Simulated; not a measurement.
Timings for CH8GaNSi: HSE06 and B97M-V

CH8GaNSi (SMILES [SiH3]C[NH][GaH2]) has 12 atoms, and is taken here as neutral and with spin multiplicity 3, which need not be its ground state. A run at the B97M-V/aug-pcseg-2 level (385 basis functions) took 2.6 min, on 4 threads of an Arm Neoverse V2. Every run below took under five minutes.

Neighbour distances include: Ga–N 1.82 Å, Si–C 1.89 Å, C–N 1.45 Å, Ga–H 1.56 Å. Single points, run with an electronic-structure code. Hardware for each run: 4 threads of an Arm Neoverse V2.

Method  Basis                        Energy (hartree)  Dipole (D)  Wall time  Notes
B97M-V  aug-pcseg-2 (385 functions)  −2311.46845       7.12        2.6 min    restricted open-shell; also forces
HSE06   STO-3G (45 functions)        −2284.36437       –           3.6 s      unrestricted

No ratio is drawn from the two times, since the runs differ in settings.

The B97M-V/aug-pcseg-2 run was launched with:
    dft run in.yaml --threads 4 --pin off --events-out ev --progress --plain --max-ram 10444MiB

Times are wall-clock times, each measured once on a host shared with other jobs, which makes it rough. The program was a development build of December 2026, and later builds may differ in speed. Unless noted, its times include a search for a lower state from other starts. The results hold for the settings shown, and need not be converged.
